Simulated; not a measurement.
# C14H12Zr: results and run times by method

C14H12Zr has 27 atoms, and is taken here with a charge of +1 and with spin multiplicity 2. A run at the PBE0-D4/def2-SVP level (287 basis functions) finished in 2.2 min, on 4 threads of an Arm Neoverse V2. Every run below took under five minutes.

Neighbour distances: Zr–C 2.22 to 2.54 Å, C–C 1.24 to 1.43 Å, C–H 1.08 to 1.10 Å. Single points, run with an electronic-structure code. Settings: def2-SVP (287 functions); unrestricted; no search from other starts; core potential. Each run used 4 threads of an Arm Neoverse V2.
- PBE-D4 (started from an earlier run): 22 s; energy −586.37411 hartree
- PBE0-D4: 2.2 min; energy −586.38561 hartree

No ratio is drawn from the two times, since the runs differ in settings.

The PBE0-D4 run was launched with `dft run in.yaml --threads 4 --pin off --events-out ev --progress --plain --max-ram 6963MiB`.

Each time is the wall time of a single run on a host shared with other jobs, which makes it rough. The times of the program are those of a development build of December 2026. Results belong to these settings; their convergence is not shown here.
